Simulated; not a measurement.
What HF and r²SCAN cost for BSiAsH4

BSiAsH4 (SMILES [BH3-][As+]#[SiH]) has 7 atoms, and is taken here as neutral and with spin multiplicity 1. A run at the r²SCAN-D4/def2-SVP level (84 basis functions) took 4.2 s, on 1 thread of an AMD EPYC (Zen 3). Every run below took under ten seconds.

Neighbour distances: Si–As 2.11 Å, B–As 2.34 Å, Si–H 1.47 Å, B–H 1.18 to 1.19 Å. Single points, run with an electronic-structure code. Each one ran with 1 thread of an AMD EPYC (Zen 3).

Method     Basis                    Energy (hartree)  HOMO–LUMO gap (eV)  Wall time  Notes
r²SCAN-D4  def2-SVP (84 functions)  −2552.07750       2.45                4.2 s      no search from other starts
HF         STO-3G (36 functions)    −2521.44060       –                   1.0 s

No ratio is drawn from the two times, since the runs differ in settings.

The r²SCAN-D4/def2-SVP run was launched with:
    dft run input.yaml --threads 1 --pin off --max-ram 2610MiB --events-out events.jsonl --progress --plain --runs-dir runs

Times are wall-clock times, each measured once on a shared host, where other jobs can slow it. The program was a development build of December 2026, and later builds may differ in speed. Unless noted, its times include a search for a lower state from other starts. Results belong to these settings; their convergence is not shown here.
